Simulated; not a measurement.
# C5H11BSi at 2 levels of theory: results, times and hardware

C5H11BSi (SMILES BC([SiH3])(C#C)CC) has 18 atoms, and is taken here as neutral and with spin multiplicity 1. A geometry optimisation at the CAM-B3LYP-D4/STO-3G level (50 basis functions) finished in 54 s, on 1 thread of an Arm Neoverse V1.

Neighbour distances at the start include: Si–C 1.87 Å, C–C 1.18 to 1.54 Å, B–C 1.64 Å, Si–H 1.43 to 1.53 Å. Geometry optimisations, computed with an electronic-structure code.

| Method | Basis | Energy (hartree) | Dipole (D) | Wall time | Hardware | Notes |
| --- | --- | --- | --- | --- | --- | --- |
| PBE-D4 | 6-31G (89 functions) | −510.84164 | 1.12 | 2.2 min | 1 thread, Arm Neoverse V2 |  |
| CAM-B3LYP-D4 | STO-3G (50 functions) | −505.22766 | 1.16 | 54 s | 1 thread, Arm Neoverse V1 | no search from other starts |

No ratio is drawn from the two times, since the runs differ in hardware and settings.

The CAM-B3LYP-D4/STO-3G run was launched with `dft run input.yaml --threads 1 --pin off --max-ram 2048MiB --backend cpu --events-out ev --progress --plain --runs-dir out`.

Times are wall-clock times, each measured once on a shared host, where other jobs can slow it. The times of the program are those of a development build of December 2026. Unless noted, its times include a search for a lower state from other starts. Results belong to these settings; their convergence is not shown here.
